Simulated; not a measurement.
# The cost of calculations on C7H6O5SW

C7H6O5SW has 20 atoms, and is taken here with a charge of −1 and with spin multiplicity 2. A run at the B2GP-PLYP/def2-TZVP level (485 basis functions) took 10 s, on one NVIDIA H100 GPU and 10 threads of an AMD EPYC 7R13 (Zen 3). Every run below took under a minute.

Neighbour distances include: W–S 2.60 Å, W–C 2.01 to 2.07 Å, C–S 1.82 Å, C–O 1.16 to 1.17 Å. Single points, computed with an electronic-structure code. Settings: def2-SVP (248 functions); unrestricted; no search from other starts; core potential. Each one ran with 4 threads of an Arm Neoverse V2.
- PBE-D4 (started from an earlier run): 13 s; energy −1110.51789 hartree
- r²SCAN-D4 (started from an earlier run): 33 s; energy −1110.99958 hartree
- PBE0-D4: 28 s; energy −1110.45968 hartree

No ratio to PBE-D4 is drawn for r²SCAN-D4 or PBE0-D4, because of different settings or a start from an earlier run. The highest filled level lies above zero in at least one run, where the extra charge is then held only by the finite basis.

Another geometry was used too. Neighbour distances include: W–S 2.56 Å, W–C 2.00 to 2.05 Å, C–S 1.80 Å, C–O 1.14 to 1.15 Å. Single point, computed with an electronic-structure code. Settings: def2-TZVP (485 functions); unrestricted; core potential. B2GP-PLYP (17 frozen orbitals) took 10 s on one NVIDIA H100 GPU and 10 threads of an AMD EPYC 7R13 (Zen 3). Result: energy −1111.28327 hartree.

The B2GP-PLYP/def2-TZVP run was launched with `dft run in.yaml --threads 10 --pin off --events-out ev --progress --plain --max-ram 110592MiB --backend cuda --devices 0, --max-vram 75GiB`.

Times are wall-clock times, each measured once on a shared host, where other jobs can slow it. The program was a development build of December 2026, and later builds may differ in speed. Unless noted, its times include a search for a lower state from other starts. The results hold for the settings shown, and need not be converged.
